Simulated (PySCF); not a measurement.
# The cost of calculations on C5H11O4PS

C5H11O4PS (SMILES COP(=O)(O)CCSC(C)=O) has 22 atoms, and is taken here as neutral and with spin multiplicity 1. An NMR calculation at the B3LYP/pcSseg-1 level (256 basis functions) needed 84 s in PySCF, on 1 thread of an Intel Xeon at 2.3 GHz. Every run below took under five minutes.

Neighbour distances include: P–O 1.47 to 1.62 Å, C–S 1.78 to 1.82 Å, C–P 1.83 Å, C–O 1.20 to 1.42 Å. NMR calculations, computed with PySCF 2.14.0 (with in-house routines). Settings: pcSseg-1 (256 functions); density fitting. Each run used 1 thread of an Intel Xeon at 2.3 GHz.
- PBE: 1.9 min; mean C shielding 113.4 ppm, mean H shielding 28.73 ppm, HOMO–LUMO gap 4.53 eV
- B3LYP: 84 s; mean C shielding 111.4 ppm, mean H shielding 28.93 ppm, HOMO–LUMO gap 6.35 eV
- PBE0: 84 s; mean C shielding 117.7 ppm, mean H shielding 28.81 ppm, HOMO–LUMO gap 6.82 eV

On like hardware and at like settings, PBE0 took about 0.72 times as long as PBE. A ratio under one can come from fewer iterations or a quieter host.

Each time is the wall time of a single run on a shared host, where other jobs can slow it. The results hold for the settings shown, and need not be converged.
